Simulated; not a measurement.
# CH4AlS: results and run times by method

CH4AlS has 7 atoms, and is taken here with a charge of −1 and with spin multiplicity 1. A run at the CCSD(T)/def2-TZVPPD level (204 basis functions) took 82 s, on 2 threads of an Intel Xeon Platinum 8259CL (Cascade Lake). Every run below took under five minutes.

Neighbour distances: Al–S 2.24 Å, C–S 1.85 Å, S–H 1.41 Å, C–H 1.09 to 1.10 Å. Single points, computed with an electronic-structure code. Settings: def2-TZVPPD (204 functions). Each run used 2 threads of an Intel Xeon Platinum 8259CL (Cascade Lake).

| Method | Energy (hartree) | Correlation energy (hartree) | HOMO–LUMO gap (eV) | Wall time | Notes |
| --- | --- | --- | --- | --- | --- |
| PBE-D4 | −680.76804 | – | – | 3.8 s |  |
| r²SCAN-D4 | −681.03716 | – | – | 7.0 s |  |
| B3LYP-D4 | −681.17490 | – | – | 4.7 s |  |
| PBE0-D4 | −680.81889 | – | 1.93 | 4.6 s |  |
| ωB97M-V | −681.04065 | – | – | 16 s |  |
| CCSD(T) | −680.11336 | −0.53371 | – | 82 s | 11 frozen orbitals |

With matching settings and hardware, r²SCAN-D4 took about 1.8 times as long as PBE-D4, ωB97M-V about 4.2 times and CCSD(T) about 22 times. The highest filled level lies above zero in at least one run, where the extra charge is then held only by the finite basis.

The CCSD(T) run was launched with `dft run in.yaml --threads 2 --pin off --events-out ev --progress --plain --max-ram 4352MiB`.

Times are wall-clock times, each measured once on a shared host, where other jobs can slow it. The times of the program are those of a development build of December 2026. Unless noted, its times include a search for a lower state from other starts. Results belong to these settings; their convergence is not shown here.
